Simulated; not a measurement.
# The cost of calculations on GaSiHOClF

GaSiHOClF (SMILES F[SiH](Cl)[O][Ga]) has 6 atoms, and is taken here as neutral and with spin multiplicity 1. A run at the CCSD(T)/def2-SVP level (101 basis functions) took 17 s, on 1 thread of an Arm Neoverse V1. Every run below took under a minute.

Neighbour distances include: Ga–O 1.83 Å, Si–Cl 2.06 Å, Si–F 1.62 Å, Si–O 1.62 Å. Single points, computed with an electronic-structure code. Hardware for each run: 1 thread of an Arm Neoverse V1.

| Method | Basis | Energy (hartree) | Correlation energy (hartree) | HOMO–LUMO gap (eV) | Dipole (D) | Wall time | Notes |
| --- | --- | --- | --- | --- | --- | --- | --- |
| PBE0 | def2-TZVPD (232 functions) | −2849.84025 | – | 6.36 | 3.00 | 24 s | also forces |
| MP2 | def2-TZVPP (208 functions) | −2847.88821 | −0.98166 | – | – | 11 s | 21 frozen orbitals |
| CCSD(T) | def2-SVP (101 functions) | −2846.97481 | −0.81436 | – | – | 17 s | 21 frozen orbitals |

No ratio to PBE0/def2-TZVPD is drawn for MP2/def2-TZVPP or CCSD(T)/def2-SVP, since the runs differ in settings.

Another geometry was used too. Neighbour distances include: Ga–O 1.83 Å, Si–Cl 2.00 Å, Si–F 1.61 Å, Si–O 1.60 Å. Single point, run with an electronic-structure code. Settings: def2-SVP (101 functions); no search from other starts. r²SCAN-D4 took 3.9 s on 1 thread of an Arm Neoverse V1. Result: energy −2849.66133 hartree, HOMO–LUMO gap 5.13 eV.

The CCSD(T)/def2-SVP run was launched with `dft run input.yaml --threads 1 --pin off --max-ram 2610MiB --events-out events.jsonl --progress --plain --runs-dir runs`.

Times are wall-clock times, each measured once on a shared host, where other jobs can slow it. The times of the program are those of a development build of December 2026. Unless noted, its times include a search for a lower state from other starts. Results belong to these settings; their convergence is not shown here.
